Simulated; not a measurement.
# The cost of calculations on C3H3CuN4

C3H3CuN4 has 11 atoms, and is taken here as neutral and with spin multiplicity 3, which need not be its ground state. A run at the PBE0-D4/def2-TZVPD level (334 basis functions) finished in 32 s, on 4 threads of an Arm Neoverse V2, building on an earlier run. Every run below took under five minutes.

Neighbour distances: Cu–N 2.05 Å, Cu–C 1.89 to 1.93 Å, C–N 1.17 Å, N–H 1.02 Å. Single points, run with an electronic-structure code. Settings: def2-TZVPD (334 functions); unrestricted; no search from other starts; started from an earlier run. Hardware for each run: 4 threads of an Arm Neoverse V2.
- PBE-D4: 12 s; energy −1975.04831 hartree
- PBE0-D4: 32 s; energy −1975.00688 hartree

No ratio is drawn from the two times, because of a start from an earlier run.

Neighbour distances at the start: Cu–N 2.16 Å, Cu–C 1.95 to 1.96 Å, C–N 1.17 Å, N–H 1.02 Å. Geometry optimisation, computed with an electronic-structure code. Settings: def2-SVPD (198 functions); unrestricted; no search from other starts. r²SCAN-D4 took 1.7 min on 4 threads of an Arm Neoverse V2. Result: energy −1974.86650 hartree, dipole 8.35 D.

The PBE0-D4/def2-TZVPD run was launched with `dft run in.yaml --threads 4 --pin off --events-out ev --progress --plain --max-ram 4787MiB`.

Times are wall-clock times, each measured once on a shared host, where other jobs can slow it. The times of the program are those of a development build of December 2026. The results hold for the settings shown, and need not be converged.
